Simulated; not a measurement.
# How long does CCSD(T) take for CH5AlCaO?

CH5AlCaO (SMILES [CH3][AlH][O][CaH]) has 9 atoms, and is taken here as neutral and with spin multiplicity 1. A run at the CCSD(T)/def2-TZVP level (165 basis functions) needed 34 s, on 2 threads of an Arm Neoverse V2. Every run below took under a minute.

Neighbour distances include: Ca–O 2.03 Å, Al–O 1.70 Å, Al–C 1.96 Å, Ca–H 2.05 Å. Single points, computed with an electronic-structure code. Hardware for each run: 2 threads of an Arm Neoverse V2.
- PBE0 (def2-TZVPD, 201 functions; also forces): 5.4 s; energy −1036.06208 hartree, HOMO–LUMO gap 4.44 eV, dipole 3.66 D
- CCSD(T) (def2-TZVP, 165 functions; 12 frozen orbitals): 34 s; energy −1035.22346 hartree, correlation energy −0.76946 hartree

No ratio is drawn from the two times, since the runs differ in settings.

The CCSD(T)/def2-TZVP run was launched with `dft run input.yaml --threads 2 --pin off --max-ram 4350MiB --events-out events.jsonl --progress --plain --runs-dir runs`.

Each time is the wall time of a single run on a shared host, where other jobs can slow it. The program was a development build of December 2026, and later builds may differ in speed. Unless noted, its times include a search for a lower state from other starts. Results belong to these settings; their convergence is not shown here.
